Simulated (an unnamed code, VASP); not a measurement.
# The cost of calculations on Al22

The system is a slab of composition Al22. A relaxation of the atoms at the r²SCAN level (22 atoms, 12×4×1 k mesh) took 12 min in the unnamed code, on 2 threads of an Intel Xeon at 2.5 GHz (Skylake/Cascade Lake).

Starting cell: 22 atoms, edges of 2.822, 10.473 and 27.249 Å, angles of 90°. Relaxation of the atoms, run with the unnamed code. Further output: fields on a grid. Settings: plane waves to 500 eV with PAW; a 12×4×1 k mesh; no spin polarisation. r²SCAN took 12 min on 2 threads of an Intel Xeon at 2.5 GHz (Skylake/Cascade Lake). Result: no gap.

Another structure of this composition: 22 atoms, edges of 2.864, 2.864 and 59.500 Å, angles of 90°. Single point with forces and stress, run with VASP 6.6.1. Settings: plane waves to 400 eV with PAW (Al); an 8×8×1 k mesh; no spin polarisation; PBE. Result: no gap, largest force 0.155 eV/Å.

The r²SCAN run was launched with `dft run input.yaml --threads 2 --pin off --max-ram 5120MiB --backend cpu --events-out ev --progress --plain --runs-dir out`.

Each time is the wall time of a single run on a shared host, where other jobs can slow it. The times of the unnamed code are those of a development build of December 2026. Results belong to these settings; their convergence is not shown here.
